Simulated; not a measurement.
# CHSi2Sn: results and run times by method

CHSi2Sn (SMILES [SiH][C]1[Si][Sn]1) has 5 atoms, and is taken here as neutral and with spin multiplicity 2. A run at the r²SCAN-D4/def2-SVP level (81 basis functions) needed 4.2 s, on 1 thread of an Intel Xeon 6975P-C (Granite Rapids). Every run below took under ten seconds.

Neighbour distances: Sn–Si 2.61 Å, Sn–C 2.15 Å, Si–C 1.82 Å, Si–H 1.50 Å. Single points, computed with an electronic-structure code. Settings: unrestricted. Hardware for each run: 1 thread of an Intel Xeon 6975P-C (Granite Rapids).
- r²SCAN-D4 (def2-SVP, 81 functions; no search from other starts; core potential): 4.2 s; energy −831.67430 hartree
- HF (STO-3G, 51 functions): 7.8 s; energy −6572.30264 hartree

No cost ratio is given, since the runs differ in settings. ⟨S²⟩ of the unrestricted determinant reaches 1.27, against 0.75 for a pure spin state.

The r²SCAN-D4/def2-SVP run was launched with `dft run input.yaml --threads 1 --pin off --max-ram 2610MiB --events-out events.jsonl --progress --plain --runs-dir runs`.

Each time is the wall time of a single run on a shared host, where other jobs can slow it. The times of the program are those of a development build of December 2026. Unless noted, its times include a search for a lower state from other starts. The results hold for the settings shown, and need not be converged.
